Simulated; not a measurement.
# The cost of calculations on CH2SiTe

CH2SiTe (SMILES [SiH]#C[TeH]) has 5 atoms, and is taken here as neutral and with spin multiplicity 1. A run at the CCSD(T)/def2-TZVPP level (151 basis functions) needed 25 s, on 2 threads of an Arm Neoverse V2.

Neighbour distances: C–Te 1.95 Å, Si–C 1.70 Å, Te–H 1.68 Å, Si–H 1.52 Å. Single points, computed with an electronic-structure code. Settings: def2-TZVPP (151 functions); core potential. Hardware for each run: 2 threads of an Arm Neoverse V2.
- PBE-D4: 1.2 s; energy −596.52137 hartree
- r²SCAN-D4: 2.5 s; energy −596.77156 hartree
- B3LYP-D4: 1.8 s; energy −596.83564 hartree
- PBE0-D4: 1.9 s; energy −596.55560 hartree, HOMO–LUMO gap 4.19 eV
- ωB97M-V: 6.0 s; energy −596.64413 hartree
- CCSD(T) (10 frozen orbitals): 25 s; energy −595.59968 hartree, correlation energy −0.75616 hartree

On like hardware and at like settings, r²SCAN-D4 took about 2.0 times as long as PBE-D4, ωB97M-V about 4.8 times and CCSD(T) about 20 times.

The CCSD(T) run was launched with `dft run in.yaml --threads 2 --pin off --events-out ev --progress --plain --max-ram 4352MiB`.

Each time is the wall time of a single run on a host shared with other jobs, which makes it rough. The times of the program are those of a development build of December 2026. Unless noted, its times include a search for a lower state from other starts. Results belong to these settings; their convergence is not shown here.
